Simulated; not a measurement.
Timings for CAgFO: HF and r²SCAN

CAgFO has 4 atoms, and is taken here as neutral and with spin multiplicity 1. A run at the r²SCAN-D4/def2-SVP level (73 basis functions) took 5.0 s, on 1 thread of an AMD EPYC (Zen 3). Every run below took under ten seconds.

Neighbour distances: Ag–F 1.91 Å, Ag–O 2.01 Å, Ag–C 2.04 Å, C–O 1.15 Å. Single points, computed with an electronic-structure code. Hardware for each run: 1 thread of an AMD EPYC (Zen 3).

Method     Basis                    Energy (hartree)  Wall time  Notes
r²SCAN-D4  def2-SVP (73 functions)  −359.86671        5.0 s      no search from other starts; core potential
HF         STO-3G (42 functions)    −5355.79566       2.0 s

No ratio is drawn from the two times, since the runs differ in settings.

The r²SCAN-D4/def2-SVP run was launched with:
    dft run input.yaml --threads 1 --pin off --max-ram 2610MiB --events-out events.jsonl --progress --plain --runs-dir runs

Each time is the wall time of a single run on a shared host, where other jobs can slow it. The times of the program are those of a development build of December 2026. Unless noted, its times include a search for a lower state from other starts. Results belong to these settings; their convergence is not shown here.
